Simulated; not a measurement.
# The cost of calculations on As2Se

As2Se has 3 atoms, and is taken here with a charge of −1 and with spin multiplicity 2. A run at the PBE0-D4/def2-TZVPD level (165 basis functions) needed 7.5 s, on 4 threads of an Intel Xeon Platinum 8259CL (Cascade Lake), building on an earlier run. Every run below took under ten seconds.

Neighbour distances: As–Se 2.42 Å, As–As 2.21 Å. Single points, computed with an electronic-structure code. Settings: def2-TZVPD (165 functions); unrestricted; no search from other starts; started from an earlier run. Each run used 4 threads of an Intel Xeon Platinum 8259CL (Cascade Lake).
- PBE-D4: 3.9 s; energy −6872.38016 hartree
- r²SCAN-D4: 8.0 s; energy −6873.37258 hartree
- PBE0-D4: 7.5 s; energy −6872.57866 hartree

No ratio to PBE-D4 is drawn for r²SCAN-D4 or PBE0-D4, because of a start from an earlier run. The highest filled level lies above zero in at least one run, where the extra charge is then held only by the finite basis.

The PBE0-D4 run was launched with `dft run in.yaml --threads 4 --pin off --events-out ev --progress --plain --max-ram 3916MiB`.

Times are wall-clock times, each measured once on a shared host, where other jobs can slow it. The times of the program are those of a development build of December 2026. Results belong to these settings; their convergence is not shown here.
